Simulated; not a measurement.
# CHLiN: results and run times by method

CHLiN has 4 atoms, and is taken here with a charge of +1 and with spin multiplicity 1. A run at the CCSD(T)/def2-TZVPPD level (113 basis functions) took 3.0 s, on 2 threads of an Arm Neoverse V1. Every run below took under ten seconds.

Neighbour distances: C–N 1.14 Å, Li–N 1.92 Å, C–H 1.08 Å. Single points, run with an electronic-structure code. Each one ran with 2 threads of an Arm Neoverse V1.

| Method | Basis | Energy (hartree) | Correlation energy (hartree) | HOMO–LUMO gap (eV) | Wall time | Notes |
| --- | --- | --- | --- | --- | --- | --- |
| BLYP-D4 | def2-TZVPPD (113 functions) | −100.78415 | – | – | 0.80 s |  |
| PBE-D4 | def2-TZVPPD (113 functions) | −100.66342 | – | – | 0.70 s |  |
| B97M-V | def2-TZVPPD (113 functions) | −100.81931 | – | – | 3.1 s |  |
| r²SCAN-D4 | def2-TZVPPD (113 functions) | −100.74274 | – | – | 2.0 s |  |
| B3LYP-D4 | def2-TZVPPD (113 functions) | −100.81254 | – | – | 0.95 s |  |
| PBE0-D4 | def2-TZVPPD (113 functions) | −100.66844 | – | 10.74 | 0.75 s |  |
| ωB97M-V | def2-TZVPPD (113 functions) | −100.76735 | – | – | 3.1 s |  |
| B2PLYP | def2-TZVPPD (113 functions) | −100.73002 | – | – | 1.4 s | 2 frozen orbitals |
| MP2 | def2-QZVPPD (194 functions) | −100.60518 | −0.39211 | – | 2.1 s | 2 frozen orbitals |
| CCSD(T) | def2-TZVPPD (113 functions) | −100.60594 | −0.39694 | – | 3.0 s | 2 frozen orbitals |

With matching settings and hardware, ωB97M-V/def2-TZVPPD took about as long as B97M-V/def2-TZVPPD, B2PLYP/def2-TZVPPD about 0.44 times as long and CCSD(T)/def2-TZVPPD about as long. A ratio under one can come from fewer iterations or a quieter host. No ratio to B97M-V/def2-TZVPPD is drawn for B3LYP-D4/def2-TZVPPD, PBE0-D4/def2-TZVPPD or MP2/def2-QZVPPD, because of different settings or a very short run.

The CCSD(T)/def2-TZVPPD run was launched with `dft run in.yaml --threads 2 --pin off --events-out ev --progress --plain --max-ram 5222MiB`.

Times are wall-clock times, each measured once on a host shared with other jobs, which makes it rough. The program was a development build of December 2026, and later builds may differ in speed. Unless noted, its times include a search for a lower state from other starts. The results hold for the settings shown, and need not be converged.
